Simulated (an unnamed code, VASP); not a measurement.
# CdZn7Si8P16: results and run times by method

The system is a periodic cell of composition CdZn7Si8P16. A run at the HSE06 level (64 atoms, 1×1×1 shifted k mesh) needed 15 min in VASP, with 4 MPI ranks on an Intel Xeon Platinum 8259CL (Cascade Lake).

Cell: 64 atoms, edges of 10.773, 10.777 and 10.462 Å, angles of 90°, 18.98 Å³ per atom. Single points with forces and stress, run with VASP 6.6.1. Settings: a 1×1×1 shifted k mesh; no spin polarisation; symmetry off.
- PBEsol (plane waves to 520 eV with PAW (Cd, P, Si, Zn); also fields on a grid): 26 min with 1 MPI rank on an Intel Xeon Platinum 8559C (Emerald Rapids); gap 1.76 eV, pressure 0.2 GPa, largest force 0.131 eV/Å
- HSE06 (plane waves to 400 eV with PAW (Cd, P, Si, Zn); PRECFOCK = Fast): 15 min with 4 MPI ranks on an Intel Xeon Platinum 8259CL (Cascade Lake); gap 2.62 eV, pressure 1.2 GPa, largest force 0.369 eV/Å

No ratio is drawn from the two times, since the runs differ in hardware and settings. The time of HSE06 includes a first step with PBE, which took 2.6 min.

The cell is the same as above. Single point with forces, populations and analysis of states, computed with the unnamed code. Settings: plane waves to 420 eV with PAW; a 1×1×1 shifted k mesh; no spin polarisation; symmetry off. HSE06 result: gap 2.61 eV, largest force 0.336 eV/Å.

Each step of the HSE06 (VASP) run was launched with `mpirun -np 4 vasp_std > vasp.out`.

Times are wall-clock times, each measured once on a shared host, where other jobs can slow it. Gaps are read on the k mesh, which can miss the band edges. The results hold for the settings shown, and need not be converged.
